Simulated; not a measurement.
# C2H6InLiO at 2 levels of theory: results, times and hardware

C2H6InLiO has 11 atoms, and is taken here as neutral and with spin multiplicity 1. A run at the r²SCAN-D4/def2-SVP level (107 basis functions) needed 2.8 s, on 2 threads of an Arm Neoverse V1. Every run below took under ten seconds.

Neighbour distances include: In–O 2.07 Å, Li–In 3.20 Å, C–C 1.32 Å, Li–O 1.85 Å. No bond of normal length joins C2H4 and LiInH2O, which come within 2.46 Å. Single points, run with an electronic-structure code. Each one ran with 2 threads of an Arm Neoverse V1.

| Method | Basis | Energy (hartree) | Wall time | Notes |
| --- | --- | --- | --- | --- |
| r²SCAN-D4 | def2-SVP (107 functions) | −352.53410 | 2.8 s | no search from other starts; core potential |
| HF | STO-3G (53 functions) | −5842.31996 | 0.50 s |  |

No cost ratio is given, since the runs differ in settings.

The r²SCAN-D4/def2-SVP run was launched with `dft run input.yaml --threads 2 --pin off --max-ram 4350MiB --events-out events.jsonl --progress --plain --runs-dir runs`.

Times are wall-clock times, each measured once on a host shared with other jobs, which makes it rough. The program was a development build of December 2026, and later builds may differ in speed. Unless noted, its times include a search for a lower state from other starts. Results belong to these settings; their convergence is not shown here.
